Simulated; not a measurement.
# Sc4Co7Ge6 at 2 levels of theory: results, times and hardware

The system is a crystal of composition Sc4Co7Ge6. A run at the r²SCAN level (17 atoms, 6×6×6 k mesh) took 6.0 min, on 2 threads of an Arm Neoverse V1. Every run below took under ten minutes.

Cell: 17 atoms, space group Im-3m, edges of 6.802 Å, angles of 109.5°, 14.25 Å³ per atom. Single points with forces and stress, run with an electronic-structure code.
- PBE (plane waves to 420 eV with PAW; 4×4×4 mesh; no spin polarisation): 16 s on 1 thread of an Intel Xeon 6975P-C (Granite Rapids); no gap, pressure −0.4 GPa, largest force 0.032 eV/Å
- r²SCAN (plane waves to 500 eV with PAW; 6×6×6 mesh; spin-polarised; also populations and field gradients): 6.0 min on 2 threads of an Arm Neoverse V1; no gap, pressure −2.8 GPa, largest force 0.062 eV/Å, net moment 2.98 μB

No ratio is drawn from the two times, since the runs differ in hardware and settings.

The r²SCAN run was launched with `dft run input.yaml --threads 2 --pin off --max-ram 5120MiB --backend cpu --events-out ev --progress --plain --runs-dir out`.

Each time is the wall time of a single run on a host shared with other jobs, which makes it rough. The program was a development build of December 2026, and later builds may differ in speed. With spin, its times can include a search for a lower state. Some runs may not have reached the lowest state. The results hold for the settings shown, and need not be converged.
